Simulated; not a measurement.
# C2H9ClSi at 12 levels of theory: results, times and hardware

C2H9ClSi has 13 atoms, and is taken here as neutral and with spin multiplicity 1. A run at the CCSD(T)/def2-TZVPP level (272 basis functions) finished in 29 s, on 8 threads of an Intel Xeon 6975P-C (Granite Rapids). Every run below took under a minute.

Neighbour distances: Si–Cl 2.59 Å, Si–C 1.88 to 2.17 Å, Si–H 1.47 Å, C–H 1.09 to 1.23 Å. The geometry comes from a search for a transition state. Single points, run with an electronic-structure code. Hardware for each run: 8 threads of an Intel Xeon 6975P-C (Granite Rapids).

| Method | Basis | Energy (hartree) | Correlation energy (hartree) | HOMO–LUMO gap (eV) | Wall time | Notes |
| --- | --- | --- | --- | --- | --- | --- |
| BLYP-D4 | def2-TZVPP (272 functions) | −831.28013 | – | – | 0.90 s |  |
| PBE-D4 | def2-TZVPP (272 functions) | −830.87715 | – | – | 0.80 s |  |
| B97M-V | def2-TZVPP (272 functions) | −831.13657 | – | – | 2.7 s |  |
| r²SCAN-D4 | def2-TZVPP (272 functions) | −831.22379 | – | – | 1.6 s |  |
| HF | STO-3G (37 functions) | −820.10573 | – | – | 0.10 s |  |
| B3LYP-D4 | def2-TZVPP (272 functions) | −831.39061 | – | – | 1.1 s |  |
| PBE0-D4 | def2-TZVPP (272 functions) | −830.95966 | – | 6.74 | 1.1 s |  |
| ωB97M-V | def2-TZVPP (272 functions) | −831.21597 | – | – | 3.1 s |  |
| B2PLYP | def2-TZVPP (272 functions) | −830.98864 | – | – | 2.4 s | 12 frozen orbitals |
| MP2 | def2-QZVPP (524 functions) | −830.19681 | −0.77695 | – | 11 s | 12 frozen orbitals |
| RPA@PBE | def2-TZVPP (272 functions) | −830.60333 | −1.26223 | – | 2.9 s | 12 frozen orbitals |
| CCSD(T) | def2-TZVPP (272 functions) | −830.20812 | −0.81480 | – | 29 s | 12 frozen orbitals |

With matching settings and hardware, B2PLYP/def2-TZVPP took about 0.89 times as long as B97M-V/def2-TZVPP, RPA@PBE/def2-TZVPP about 1.1 times and CCSD(T)/def2-TZVPP about 11 times. A ratio under one can come from fewer iterations or a quieter host. No ratio to B97M-V/def2-TZVPP is drawn for MP2/def2-QZVPP, since the runs differ in settings.

The CCSD(T)/def2-TZVPP run was launched with `dft run in.yaml --threads 8 --pin off --events-out ev --progress --plain --max-ram 19148MiB`.

Times are wall-clock times, each measured once on a shared host, where other jobs can slow it. The times of the program are those of a development build of December 2026. Unless noted, its times include a search for a lower state from other starts. Results belong to these settings; their convergence is not shown here.
